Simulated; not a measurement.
# AlSiH5O3: results and run times by method

AlSiH5O3 has 10 atoms, and is taken here with a charge of +1 and with spin multiplicity 2. A run at the PBE0-D4/def2-TZVP level (197 basis functions) finished in 16 s, on 2 threads of an AMD EPYC 7R13 (Zen 3), building on an earlier run. Every run below took under a minute.

Neighbour distances: Si–O 1.64 Å, Al–O 1.69 Å, Si–H 1.49 to 1.50 Å, O–H 0.96 Å. Single points, run with an electronic-structure code. Settings: def2-TZVP (197 functions); unrestricted; no search from other starts; started from an earlier run. Each one ran with 2 threads of an AMD EPYC 7R13 (Zen 3).
- PBE-D4: 5.5 s; energy −760.03930 hartree
- r²SCAN-D4: 20 s; energy −760.40179 hartree
- PBE0-D4: 16 s; energy −760.06602 hartree

No ratio to PBE-D4 is drawn for r²SCAN-D4 or PBE0-D4, because of a start from an earlier run.

The PBE0-D4 run was launched with `dft run in.yaml --threads 2 --pin off --events-out ev --progress --plain --max-ram 32768MiB --backend cpu`.

Times are wall-clock times, each measured once on a shared host, where other jobs can slow it. The program was a development build of December 2026, and later builds may differ in speed. Results belong to these settings; their convergence is not shown here.
